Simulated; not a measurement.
# Ca3Mg13O16: results and run times by method

The system is a periodic cell of composition Ca3Mg13O16. A run at the r²SCAN level (64 atoms, 1×1×1 shifted k mesh) finished in 14 s, on one NVIDIA H100 GPU and 2 threads of an AMD EPYC 7R13 (Zen 3).

Cell: 64 atoms, space group P1, edges of 8.677 Å, angles of 90°, 10.21 Å³ per atom. Single point with forces, populations, fields on a grid and analysis of states, computed with an electronic-structure code. Settings: plane waves to 500 eV with PAW; a 1×1×1 shifted k mesh; no spin polarisation; symmetry off. r²SCAN took 14 s on one NVIDIA H100 GPU and 2 threads of an AMD EPYC 7R13 (Zen 3). Result: gap 6.24 eV, largest force 0.139 eV/Å.

Starting cell: 64 atoms, space group P1, edges of 8.639 Å, angles of 90°, 10.07 Å³ per atom. Relaxation of the atoms and part of the cell, computed with an electronic-structure code. Further output: populations and fields on a grid. Settings: plane waves to 420 eV with PAW; a 1×1×1 shifted k mesh; no spin polarisation; symmetry off. PBEsol took 21 s on one NVIDIA H100 GPU and 2 threads of an AMD EPYC 7R13 (Zen 3). Result: relaxed volume 10.21 Å³/atom, gap 5.31 eV.

The r²SCAN run was launched with `dft run in.yaml --threads 2 --pin off --max-ram 30400MiB --runs-dir r --events-out ev --progress --plain --backend cuda --devices 0, --max-vram 18GiB`.

Each time is the wall time of a single run on a host shared with other jobs, which makes it rough. Other jobs may have used the GPU too. The times of the program are those of a development build of December 2026. Gaps are read on the k mesh, which can miss the band edges. The 1×1×1 mesh is coarse, and a denser one would cost more. Results belong to these settings; their convergence is not shown here.
